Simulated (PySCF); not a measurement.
# What HF and B3LYP cost for C5H15OW

C5H15OW has 22 atoms, and is taken here with a charge of −1 and with spin multiplicity 1. A run at the B3LYP level (191 basis functions) finished in 17 s in PySCF, on 4 threads of an Arm Neoverse V1, building on an earlier run.

Neighbour distances: W–O 1.73 Å, W–C 2.24 to 2.26 Å, C–H 1.11 Å. Single points with forces, run with PySCF 2.14.0. Settings: W def2-SVP with ECP60, O def2-SVP, C def2-SVP, H def2-SVP (191 functions); density fitting; started from an earlier run. Hardware for each run: 4 threads of an Arm Neoverse V1.

| Method | Energy (hartree) | HOMO–LUMO gap (eV) | Wall time |
| --- | --- | --- | --- |
| HF | −339.05164 | 11.94 | 6.8 s |
| B3LYP | −341.74144 | 5.20 | 17 s |
| TPSSh | −341.74317 | 4.53 | 32 s |
| ωB97X | −341.64338 | 10.09 | 22 s |

No ratio to HF is drawn for B3LYP, TPSSh or ωB97X, because of a start from an earlier run.

The B3LYP run was launched with `OMP_NUM_THREADS=4 python run.py`.

Times are wall-clock times, each measured once on a shared host, where other jobs can slow it. Results belong to these settings; their convergence is not shown here.
